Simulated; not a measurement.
# Timings for C2H6F4O2W: RPBE and PBE-QIDH

C2H6F4O2W has 15 atoms, and is taken here with a charge of +1 and with spin multiplicity 2. A run at the PBE-QIDH/ANO-RCC-VTZP level (428 basis functions) took 3.1 min, on one NVIDIA H100 GPU and 5 threads of an AMD EPYC 7R13 (Zen 3). Every run below took under five minutes.

Neighbour distances: W–F 1.86 to 1.87 Å, W–O 1.83 Å, C–O 1.40 Å, C–H 1.09 Å. Single points with forces, run with an electronic-structure code. Each one ran with one NVIDIA H100 GPU and 5 threads of an AMD EPYC 7R13 (Zen 3).

| Method | Basis | Energy (hartree) | Wall time | Notes |
| --- | --- | --- | --- | --- |
| RPBE-D4 | x2c-TZVPPall (429 functions) | −16776.51805 | 43 s | restricted open-shell |
| PBE-QIDH | ANO-RCC-VTZP (428 functions) | −16771.04615 | 3.1 min | 31 frozen orbitals; unrestricted |

No cost ratio is given, since the runs differ in settings. ⟨S²⟩ of the unrestricted determinant reaches 0.95, against 0.75 for a pure spin state.

The PBE-QIDH/ANO-RCC-VTZP run was launched with `dft run in.yaml --threads 5 --pin off --events-out ev --progress --plain --max-ram 66560MiB --backend cuda --devices 0, --max-vram 37GiB`.

Times are wall-clock times, each measured once on a shared host, where other jobs can slow it. Other jobs may have used the GPU too. The program was a development build of December 2026, and later builds may differ in speed. Unless noted, its times include a search for a lower state from other starts. Results belong to these settings; their convergence is not shown here.
